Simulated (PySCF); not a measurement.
# Timings for C2H3O: HF, HSE06 and more

C2H3O has 6 atoms, and is taken here with a charge of +1 and with spin multiplicity 3, which need not be its ground state. A run at the HSE06/def2-TZVP level (111 basis functions) took 5.5 s in PySCF, on 1 thread of an Arm Neoverse V1.

Neighbour distances: C–O 1.26 to 1.31 Å, C–H 1.09 to 1.10 Å. Single points, run with PySCF 2.14.0 (with in-house routines). Settings: def2-TZVP (111 functions); unrestricted; density fitting. Each run used 1 thread of an Arm Neoverse V1.
- HF: 0.93 s; energy −151.97873 hartree
- CAM-B3LYP-D3(BJ): 3.4 s; energy −152.74191 hartree
- HSE06: 5.5 s; energy −152.65140 hartree
- PBE0-D3(BJ): 2.2 s; energy −152.63884 hartree

No ratio to HF is drawn for CAM-B3LYP-D3(BJ), HSE06 or PBE0-D3(BJ), because of a very short run. ⟨S²⟩ of the unrestricted determinant reaches 2.15, against 2.00 for a pure spin state.

Each time is the wall time of a single run on a host shared with other jobs, which makes it rough. The results hold for the settings shown, and need not be converged.
